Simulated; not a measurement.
# GeSO2 at 2 levels of theory: results, times and hardware

GeSO2 has 4 atoms, and is taken here as neutral and with spin multiplicity 3, which need not be its ground state. A run at the r²SCAN-D4/def2-SVP level (78 basis functions) finished in 7.2 s, on 1 thread of an AMD EPYC (Zen 3).

Neighbour distances: Ge–O 1.59 Å, S–O 1.49 Å. No bond of normal length joins GeO and SO, which come within 2.40 Å. Single points, computed with an electronic-structure code. Settings: unrestricted. Each one ran with 1 thread of an AMD EPYC (Zen 3).

| Method | Basis | Energy (hartree) | Wall time | Notes |
| --- | --- | --- | --- | --- |
| r²SCAN-D4 | def2-SVP (78 functions) | −2624.97278 | 7.2 s | no search from other starts |
| HF | STO-3G (37 functions) | −2592.52359 | 9.6 s |  |

No ratio is drawn from the two times, since the runs differ in settings. ⟨S²⟩ of the unrestricted determinant reaches 2.55, against 2.00 for a pure spin state.

The r²SCAN-D4/def2-SVP run was launched with `dft run input.yaml --threads 1 --pin off --max-ram 2610MiB --events-out events.jsonl --progress --plain --runs-dir runs`.

Times are wall-clock times, each measured once on a host shared with other jobs, which makes it rough. The times of the program are those of a development build of December 2026. Unless noted, its times include a search for a lower state from other starts. Results belong to these settings; their convergence is not shown here.
